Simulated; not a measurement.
# What PBE and r²SCAN cost for Pb3SO6

The system is a crystal of composition Pb3SO6. A run at the r²SCAN level (20 atoms, 3×4×3 k mesh) needed 93 s, on 1 thread of an Arm Neoverse V2. Every run below took under ten minutes.

Cell: 20 atoms, space group P2_1/m, edges of 7.182, 5.785 and 8.053 Å, angles of 90°, 102.4° and 90°, 16.34 Å³ per atom. Single points with forces, stress, populations and field gradients, computed with an electronic-structure code. Settings: a 3×4×3 k mesh. Each one ran with 1 thread of an Arm Neoverse V2.
- PBE+SOC (plane waves to 420 eV with fully relativistic PAW; noncollinear spin): 9.3 min; gap 2.75 eV, pressure 2.7 GPa, largest force 0.068 eV/Å
- r²SCAN (plane waves to 500 eV with PAW; no spin polarisation): 93 s; gap 3.30 eV, pressure −1.3 GPa, largest force 0.702 eV/Å

No cost ratio is given, since the runs differ in settings.

The r²SCAN run was launched with `dft run input.yaml --threads 1 --pin off --max-ram 3072MiB --backend cpu --events-out ev --progress --plain --runs-dir out`.

Each time is the wall time of a single run on a host shared with other jobs, which makes it rough. The times of the program are those of a development build of December 2026. With spin, its times can include a search for a lower state. Gaps are read on the k mesh, which can miss the band edges. Results belong to these settings; their convergence is not shown here.
